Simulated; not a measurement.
# How long does CCSD(T) take for AsNH?

AsNH has 3 atoms, and is taken here as neutral and with spin multiplicity 4, which need not be its ground state. A run at the CCSD(T)/def2-QZVPP level (176 basis functions) needed 99 s, on 1 thread of an Arm Neoverse V1. Every run below took under five minutes.

Neighbour distances: As–N 1.95 Å, As–H 1.53 Å. Single points, run with an electronic-structure code. Settings: def2-QZVPP (176 functions). Hardware for each run: 1 thread of an Arm Neoverse V1.

| Method | Energy (hartree) | Correlation energy (hartree) | Wall time | Notes |
| --- | --- | --- | --- | --- |
| BLYP | −2291.17844 | – | 9.5 s | unrestricted |
| PBE | −2290.73416 | – | 9.5 s | unrestricted |
| B97M-V | −2290.70599 | – | 35 s | unrestricted |
| r²SCAN | −2291.09754 | – | 11 s | unrestricted |
| HF | −2289.20534 | – | 7.5 s | unrestricted |
| B3LYP | −2291.17875 | – | 8.0 s | unrestricted |
| PBE0 | −2290.79836 | – | 7.5 s | unrestricted |
| ωB97M-V | −2290.98488 | – | 28 s | unrestricted |
| B2PLYP | −2290.68164 | – | 14 s | 15 frozen orbitals; unrestricted |
| CCSD(T) | −2289.50614 | −0.31387 | 99 s | 15 frozen orbitals; restricted open-shell |

No ratio to PBE is drawn for the higher levels, because of different settings or searches for a lower state.

The CCSD(T) run was launched with `dft run in.yaml --threads 1 --pin off --events-out ev --progress --plain --max-ram 2393MiB`.

Times are wall-clock times, each measured once on a shared host, where other jobs can slow it. The program was a development build of December 2026, and later builds may differ in speed. Unless noted, its times include a search for a lower state from other starts. Results belong to these settings; their convergence is not shown here.
